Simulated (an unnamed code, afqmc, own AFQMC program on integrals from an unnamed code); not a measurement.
GeHO: results and run times by method

GeHO has 3 atoms, and is taken here with a charge of +1 and with spin multiplicity 3, which need not be its ground state. A run at the AFQMC/CISD/cc-pVTZ level (87 basis functions) finished in afqmc, on one NVIDIA H100 GPU and 2 threads of an AMD EPYC 7R13 (Zen 3), building on an earlier run.

Neighbour distances: Ge–O 1.86 Å, Ge–H 1.56 Å. Single points, run with the unnamed code. Settings: unrestricted.

Method    Basis                       Energy (hartree)  Correlation energy (hartree)  Wall time  Hardware                                            Notes
PBE       cc-pVTZ (87 functions)      −2152.05165       –                             6.0 s      1 thread, AMD EPYC 7R13 (Zen 3)
r²SCAN    cc-pVTZ (87 functions)      −2152.39747       –                             13 s       1 thread, AMD EPYC 7R13 (Zen 3)
HF        cc-pVTZ (87 functions)      −2150.49600       –                             7.5 s      1 thread, AMD EPYC 7R13 (Zen 3)
B3LYP     cc-pVTZ (87 functions)      −2152.49037       –                             5.5 s      1 thread, AMD EPYC 7R13 (Zen 3)
PBE0      cc-pVTZ (87 functions)      −2152.09900       –                             5.5 s      1 thread, AMD EPYC 7R13 (Zen 3)
ωB97M-V   cc-pVTZ (87 functions)      −2152.30495       –                             18 s       1 thread, AMD EPYC 7R13 (Zen 3)
B2PLYP    cc-pVTZ (87 functions)      −2151.98576       –                             7.0 s      1 thread, AMD EPYC 7R13 (Zen 3)                     15 frozen orbitals
RPA@PBE   cc-pVTZ (87 functions)      −2150.92741       −0.47879                      7.5 s      1 thread, AMD EPYC 7R13 (Zen 3)                     15 frozen orbitals
CCSD(T)   cc-pVTZ (87 functions)      −2150.78573       −0.28970                      63 s       1 thread, AMD EPYC 7R13 (Zen 3)                     15 frozen orbitals; also forces
CCSD(T)   def2-QZVPP (176 functions)  −2150.81427       −0.30800                      24 s       1 × NVIDIA H100 + 1 thread, AMD EPYC 7R13 (Zen 3)   15 frozen orbitals
CCSDT(Q)  cc-pVDZ (46 functions)      −2150.63147       −0.23437                      26 s       1 thread, AMD EPYC 7R13 (Zen 3)                     15 frozen orbitals
CCSDTQ    cc-pVDZ (46 functions)      −2150.63127       −0.23417                      68 s       1 × NVIDIA H100 + 2 threads, AMD EPYC 7R13 (Zen 3)  15 frozen orbitals

No ratio to PBE/cc-pVTZ is drawn for the higher levels, because of different hardware or settings or searches for a lower state.

The geometry is the same as above. Single points, run with afqmc (an in-house AFQMC program). Settings: unrestricted; 10 correlated electrons; integrals made beforehand.

Method      Basis                   Energy (hartree)  Hardware                                            Notes
AFQMC/CISD  cc-pVDZ (46 functions)  −2150.62891       1 thread, Intel Xeon 6975P-C (Granite Rapids)       phaseless, with the CISD trial state; statistical error 0.35 millihartree
AFQMC/CISD  cc-pVTZ (87 functions)  −2150.78652       1 × NVIDIA H100 + 2 threads, AMD EPYC 7R13 (Zen 3)  phaseless, with the CISD trial state; statistical error 0.18 millihartree

The AFQMC/CISD/cc-pVTZ run was launched with:
    afqmc ham --method phaseless --trial cisd --walkers 1200 --populations 20 --least-time 60 --time-step 0.005 --steps-per-block 50 --equilibration-blocks 28 --max-blocks 4000 --target-error 0.00019 --factor-cut 1e-05 --start spin_pure --seed 7790 --release-times 0.24,0.5,1,1.5 --release-step 0.02 --release-every 3 --taylor-order 6

Each time is the wall time of a single run on a shared host, where other jobs can slow it. Other jobs may have used the GPU too. The unnamed code was a development build of December 2026, and later builds may differ in speed. Unless noted, its times include a search for a lower state from other starts. Results belong to these settings; their convergence is not shown here.
